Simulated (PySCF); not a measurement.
# What KT3 and PBE0 cost for B2PH5O

B2PH5O (SMILES BOBP) has 9 atoms, and is taken here as neutral and with spin multiplicity 1. An NMR calculation at the PBE0/pcSseg-1 level (100 basis functions) finished in 12 s in PySCF, on 1 thread of an Intel Xeon at 2.5 GHz. Every run below took under five minutes.

Neighbour distances: B–P 1.92 Å, B–O 1.33 to 1.34 Å, P–H 1.42 to 1.43 Å, B–H 1.21 Å. NMR calculations, computed with PySCF 2.14.0 (with in-house routines). Settings: density fitting. Each run used 1 thread of an Intel Xeon at 2.5 GHz.

| Method | Basis | Mean H shielding (ppm) | HOMO–LUMO gap (eV) | Wall time | Notes |
| --- | --- | --- | --- | --- | --- |
| KT3 | pcSseg-2 (221 functions) | 27.01 | 4.53 | 60 s |  |
| PBE0 | pcSseg-1 (100 functions) | 26.73 | 6.60 | 12 s | continuum solvent, water |

No cost ratio is given, since the runs differ in settings.

Times are wall-clock times, each measured once on a shared host, where other jobs can slow it. Results belong to these settings; their convergence is not shown here.
